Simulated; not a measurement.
# SnGeSiH: results and run times by method

SnGeSiH (SMILES [Si]#[Ge][SnH]) has 4 atoms, and is taken here as neutral and with spin multiplicity 2. A run at the r²SCAN-D4/def2-SVP level (81 basis functions) finished in 8.7 s, on 1 thread of an Arm Neoverse V2. Every run below took under a minute.

Neighbour distances: Sn–Ge 2.61 Å, Ge–Si 2.29 Å, Sn–H 1.85 Å. Single points, computed with an electronic-structure code. Settings: unrestricted. Hardware for each run: 1 thread of an Arm Neoverse V2.
- r²SCAN-D4 (def2-SVP, 81 functions; no search from other starts; core potential): 8.7 s; energy −2581.01656 hartree
- HF (STO-3G, 55 functions): 19 s; energy −8301.07354 hartree

No ratio is drawn from the two times, since the runs differ in settings. ⟨S²⟩ of the unrestricted determinant reaches 1.22, against 0.75 for a pure spin state.

The r²SCAN-D4/def2-SVP run was launched with `dft run input.yaml --threads 1 --pin off --max-ram 2610MiB --events-out events.jsonl --progress --plain --runs-dir runs`.

Each time is the wall time of a single run on a host shared with other jobs, which makes it rough. The program was a development build of December 2026, and later builds may differ in speed. Unless noted, its times include a search for a lower state from other starts. The results hold for the settings shown, and need not be converged.
